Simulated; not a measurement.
# CH4GeNZn: results and run times by method

CH4GeNZn has 8 atoms, and is taken here with a charge of +1 and with spin multiplicity 1. A run at the r²SCAN-D4/def2-SVP level (111 basis functions) finished in 1.4 s, on 2 threads of an Intel Xeon 6975P-C (Granite Rapids). Every run below took under ten seconds.

Neighbour distances include: Ge–N 1.78 Å, Ge–C 2.12 Å, Zn–C 2.02 Å, N–H 1.02 Å. Single points, run with an electronic-structure code. Each one ran with 2 threads of an Intel Xeon 6975P-C (Granite Rapids).

| Method | Basis | Energy (hartree) | HOMO–LUMO gap (eV) | Wall time | Notes |
| --- | --- | --- | --- | --- | --- |
| r²SCAN-D4 | def2-SVP (111 functions) | −3950.71119 | 1.82 | 1.4 s | no search from other starts |
| HF | STO-3G (50 functions) | −3902.35580 | – | 0.91 s |  |

No cost ratio is given, since the runs differ in settings.

The r²SCAN-D4/def2-SVP run was launched with `dft run input.yaml --threads 2 --pin off --max-ram 4350MiB --events-out events.jsonl --progress --plain --runs-dir runs`.

Each time is the wall time of a single run on a host shared with other jobs, which makes it rough. The times of the program are those of a development build of December 2026. Unless noted, its times include a search for a lower state from other starts. Results belong to these settings; their convergence is not shown here.
